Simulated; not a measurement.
# GaPH2F2 at 2 levels of theory: results, times and hardware

GaPH2F2 (SMILES [F][Ga]([F])[PH2]) has 6 atoms, and is taken here as neutral and with spin multiplicity 3, which need not be its ground state. A run at the PBE0/def2-TZVPD level (195 basis functions) finished in 13 s, on 2 threads of an Arm Neoverse V2.

Neighbour distances: Ga–P 2.31 Å, Ga–F 1.75 Å, P–H 1.43 Å. Single point, run with an electronic-structure code. Settings: def2-TZVPD (195 functions); unrestricted. PBE0 took 13 s on 2 threads of an Arm Neoverse V2. Result: energy −2466.54970 hartree.

Another geometry was used too. Neighbour distances: Ga–P 2.35 Å, Ga–F 1.77 to 1.78 Å, P–H 1.41 Å. Single point, computed with an electronic-structure code. Settings: def2-SVP (88 functions); unrestricted; no search from other starts. r²SCAN-D4 took 3.9 s on 2 threads of an Arm Neoverse V2. Result: energy −2466.38289 hartree.

The PBE0/def2-TZVPD run was launched with `dft run input.yaml --threads 2 --pin off --max-ram 4350MiB --events-out events.jsonl --progress --plain --runs-dir runs`.

Times are wall-clock times, each measured once on a host shared with other jobs, which makes it rough. The program was a development build of December 2026, and later builds may differ in speed. Unless noted, its times include a search for a lower state from other starts. Results belong to these settings; their convergence is not shown here.
